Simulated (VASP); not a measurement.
## Rh: elastic constants with PBE

Rh:

```xyz
1
Lattice="0.0000 1.8979 1.8979 1.8979 0.0000 1.8979 1.8979 1.8979 0.0000" Properties=species:S:1:pos:R:3 pbc="T T T"
Rh    0.0000    0.0000    0.0000
```

* Program: VASP 6.6.1
* Task: elastic constants
* Functional: PBE
* Potentials or basis: VASP PAW PBE potentials, release 64 (Rh_pv)
* Cutoff: 600 eV
* k mesh: 9 × 9 × 9
* Occupations: fermi-dirac, width 0.05 eV
* Spin: no spin polarisation
* Dipole correction: no
* Ions in elastic constants: relaxed
* Further INCAR settings: ALGO = Fast; EDIFF = 1e-08; NBANDS = 14; IBRION = 6; POTIM = 0.015; NSW = 1; ISIF = 3

| Quantity | Value |
| --- | --- |
| Elastic constants C11, C12, C44 | 482, 204, 219 GPa |
| Voigt bulk modulus | 296 GPa |

Elastic tensor in Voigt notation (GPa, in the Cartesian axes of the cell as first typed):
```
482 204 204   0   0   0
204 482 204   0   0   0
204 204 482   0   0   0
  0   0   0 219   0   0
  0   0   0   0 219   0
  0   0   0   0   0 219
```

Clamped-ion elastic tensor (GPa):
```
482 204 204   0   0   0
204 482 204   0   0   0
204 204 482   0   0   0
  0   0   0 219   0   0
  0   0   0   0 219   0
  0   0   0   0   0 219
```

It took 5.5 min on 1 thread of Intel Xeon 6975P-C, with other jobs on the host, peak memory 0.21 GiB.

Note on the elastic constants: the cell is under a pressure of 7.5 GPa, the mean of the first three numbers on the first "in kB" line of OUTCAR. With IBRION = 6, VASP's tables follow a convention in which the nine constants of the upper-left block (C11, C12, …, C33) lack the cell's pressure, while stability, moduli and sound speeds follow from the slopes of stress against strain, which include it. So 7.5 GPa was added to those nine, and the others, such as C44, are unchanged. That makes C11 482 GPa in place of 474, and the Voigt bulk modulus 296 GPa in place of 289.

Caveat: the cell is under stress, which shifts elastic constants.
